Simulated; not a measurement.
# TaCu3Te4: results and run times by method

The system is a crystal of composition TaCu3Te4. A relaxation of cell and atoms at the r²SCAN+rVV10 level (8 atoms, 4×4×4 k mesh) needed 44 s, on 4 threads of an Arm Neoverse V1.

Starting cell: 8 atoms, space group Pm-3m, edges of 5.501 Å, angles of 90°, 20.81 Å³ per atom. Relaxation of cell and atoms, run with an electronic-structure code. Settings: plane waves to 500 eV with PAW; a 4×4×4 k mesh; no spin polarisation. r²SCAN+rVV10 took 44 s on 4 threads of an Arm Neoverse V1. Result: relaxed volume 21.28 Å³/atom, no gap.

Starting cell: 8 atoms, space group Pm-3m, edges of 5.960 Å, angles of 90°, 26.46 Å³ per atom. Relaxation of cell and atoms, run with an electronic-structure code. Settings: plane waves to 420 eV with PAW; a 4×4×4 k mesh; no spin polarisation. PBEsol took 17 s on 4 threads of an Arm Neoverse V1. Result: relaxed volume 20.81 Å³/atom, no gap.

The r²SCAN+rVV10 run was launched with `dft run input.yaml --threads 4 --pin off --max-ram 4608MiB --backend cpu --events-out ev --progress --plain --runs-dir out`.

Times are wall-clock times, each measured once on a host shared with other jobs, which makes it rough. The times of the program are those of a development build of December 2026. The results hold for the settings shown, and need not be converged.
